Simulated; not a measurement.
# How long does CCSD(T) take for CH4GeS?

CH4GeS (SMILES [CH3][Ge][SH]) has 7 atoms, and is taken here as neutral and with spin multiplicity 1. A run at the CCSD(T)/def2-QZVPP level (336 basis functions) finished in 7.0 s, on one NVIDIA H100 GPU and 2 threads of an AMD EPYC 7R13 (Zen 3). Every run below took under ten seconds.

Neighbour distances: Ge–S 2.23 Å, Ge–C 2.00 Å, S–H 1.34 Å, C–H 1.09 Å. Single points, computed with an electronic-structure code.

| Method | Basis | Energy (hartree) | Correlation energy (hartree) | HOMO–LUMO gap (eV) | Dipole (D) | Wall time | Hardware | Notes |
| --- | --- | --- | --- | --- | --- | --- | --- | --- |
| BLYP-D4 | def2-TZVPP (177 functions) | −2515.80082 | – | 2.55 | – | 1.9 s | 2 threads, AMD EPYC 7R13 (Zen 3) |  |
| revPBE-D4 | def2-TZVPP (177 functions) | −2515.52823 | – | 2.61 | – | 1.9 s | 2 threads, AMD EPYC 7R13 (Zen 3) |  |
| B97M-V | def2-TZVPP (177 functions) | −2515.26152 | – | 2.95 | – | 7.0 s | 2 threads, AMD EPYC 7R13 (Zen 3) |  |
| r²SCAN-D4 | def2-TZVPP (177 functions) | −2515.69087 | – | 2.88 | 0.70 | 4.2 s | 2 threads, AMD EPYC 7R13 (Zen 3) | also forces |
| HSE06-D4 | def2-TZVPP (177 functions) | −2515.29635 | – | 3.60 | – | 2.8 s | 2 threads, AMD EPYC 7R13 (Zen 3) |  |
| PBE0-D4 | def2-TZVPP (177 functions) | −2515.30595 | – | 4.37 | – | 2.5 s | 2 threads, AMD EPYC 7R13 (Zen 3) |  |
| r²SCAN0-D4 | def2-TZVPP (177 functions) | −2515.66264 | – | 4.55 | – | 4.0 s | 2 threads, AMD EPYC 7R13 (Zen 3) |  |
| B2PLYP | def2-TZVPP (177 functions) | −2515.21812 | – | – | – | 4.4 s | 2 threads, AMD EPYC 7R13 (Zen 3) | 15 frozen orbitals |
| RPA@PBE | def2-TZVPP (177 functions) | −2514.06598 | −0.97717 | – | – | 2.9 s | 2 threads, AMD EPYC 7R13 (Zen 3) | 15 frozen orbitals |
| CCSD(T) | def2-TZVPP (177 functions) | −2513.78943 | −0.65105 | – | – | 2.7 s | 1 × NVIDIA H100 + 2 threads, AMD EPYC 7R13 (Zen 3) | 15 frozen orbitals |
| CCSD(T) | def2-QZVPP (336 functions) | −2514.11675 | −0.92328 | – | – | 7.0 s | 1 × NVIDIA H100 + 2 threads, AMD EPYC 7R13 (Zen 3) | 15 frozen orbitals |

At the same numerical settings on the same kind of machine, B2PLYP/def2-TZVPP took about 1.8 times as long as PBE0-D4/def2-TZVPP, and RPA@PBE/def2-TZVPP about 1.2 times. No ratio to PBE0-D4/def2-TZVPP is drawn for CCSD(T)/def2-TZVPP or CCSD(T)/def2-QZVPP, since the runs differ in hardware or settings.

The CCSD(T)/def2-QZVPP run was launched with `dft run in.yaml --threads 2 --pin off --events-out ev --progress --plain --max-ram 22528MiB --backend cuda --devices 0, --max-vram 18GiB`.

Times are wall-clock times, each measured once on a host shared with other jobs, which makes it rough. Other jobs may have used the GPU too. The program was a development build of December 2026, and later builds may differ in speed. Unless noted, its times include a search for a lower state from other starts. Results belong to these settings; their convergence is not shown here.
